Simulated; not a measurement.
C2H4AlGe at 2 levels of theory: results, times and hardware

C2H4AlGe has 8 atoms, and is taken here as neutral and with spin multiplicity 2. A run at the CCSD(T)/def2-SVP level (98 basis functions) took 52 s, on 2 threads of an Intel Xeon at 2.5 GHz (Skylake/Cascade Lake). Every run below took under five minutes.

Neighbour distances include: Al–Ge 2.43 Å, Ge–C 2.06 Å, Al–C 2.20 to 2.36 Å, C–C 1.39 Å. Single points, run with an electronic-structure code. Settings: unrestricted. Each run used 2 threads of an Intel Xeon at 2.5 GHz (Skylake/Cascade Lake).

Method   Basis                       Energy (hartree)  Correlation energy (hartree)  Wall time  Notes
MP2      def2-TZVPP (208 functions)  −2395.92748       −0.62758                      67 s       16 frozen orbitals
CCSD(T)  def2-SVP (98 functions)     −2395.45804       −0.59455                      52 s       16 frozen orbitals

No ratio is drawn from the two times, since the runs differ in settings.

The CCSD(T)/def2-SVP run was launched with:
    dft run input.yaml --threads 2 --pin off --max-ram 4350MiB --events-out events.jsonl --progress --plain --runs-dir runs

Times are wall-clock times, each measured once on a host shared with other jobs, which makes it rough. The times of the program are those of a development build of December 2026. Unless noted, its times include a search for a lower state from other starts. Results belong to these settings; their convergence is not shown here.
